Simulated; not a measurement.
# B2SiH6S at 11 levels of theory: results, times and hardware

B2SiH6S (SMILES BB([SiH3])S) has 10 atoms, and is taken here as neutral and with spin multiplicity 1. A run at the CCSD(T)/def2-TZVPP level (230 basis functions) took 96 s, on 2 threads of an Arm Neoverse V1.

Neighbour distances include: B–S 1.77 Å, B–Si 2.02 Å, B–B 1.64 Å, S–H 1.35 Å. Single points, run with an electronic-structure code. Each one ran with 2 threads of an Arm Neoverse V1.

| Method | Basis | Energy (hartree) | Correlation energy (hartree) | HOMO–LUMO gap (eV) | Dipole (D) | Wall time | Notes |
| --- | --- | --- | --- | --- | --- | --- | --- |
| LDA | def2-TZVPP (230 functions) | −737.84713 | – | 3.50 | – | 2.0 s |  |
| revPBE-D4 | def2-TZVPP (230 functions) | −740.88070 | – | 3.79 | – | 3.0 s |  |
| B97M-V | def2-TZVPP (230 functions) | −740.85758 | – | 4.28 | – | 14 s |  |
| r²SCAN-D4 | def2-TZVPP (230 functions) | −740.91476 | – | 4.28 | 1.05 | 7.0 s | also forces |
| HSE06-D4 | def2-TZVPP (230 functions) | −740.65360 | – | 5.06 | – | 4.8 s |  |
| PBE0-D4 | def2-TZVPP (230 functions) | −740.67250 | – | 5.84 | – | 4.4 s |  |
| ωB97X-V | def2-TZVPP (230 functions) | −740.88918 | – | 10.29 | – | 12 s |  |
| B2PLYP | def2-TZVPP (230 functions) | −740.69663 | – | – | – | 8.0 s | 12 frozen orbitals |
| MP2 | def2-QZVPP (434 functions) | −739.90966 | −0.53999 | – | – | 27 s | 12 frozen orbitals |
| RPA@PBE | def2-TZVPP (230 functions) | −740.24810 | −0.95381 | – | – | 7.0 s | 12 frozen orbitals |
| CCSD(T) | def2-TZVPP (230 functions) | −739.93863 | −0.59131 | – | – | 96 s | 12 frozen orbitals |

On like hardware and at like settings, B2PLYP/def2-TZVPP took about 4.1 times as long as LDA/def2-TZVPP, RPA@PBE/def2-TZVPP about 3.6 times and CCSD(T)/def2-TZVPP about 49 times. No ratio to LDA/def2-TZVPP is drawn for r²SCAN-D4/def2-TZVPP or MP2/def2-QZVPP, since the runs differ in settings.

The CCSD(T)/def2-TZVPP run was launched with `dft run in.yaml --threads 2 --pin off --events-out ev --progress --plain --max-ram 4352MiB`.

Times are wall-clock times, each measured once on a shared host, where other jobs can slow it. The times of the program are those of a development build of December 2026. Unless noted, its times include a search for a lower state from other starts. Results belong to these settings; their convergence is not shown here.
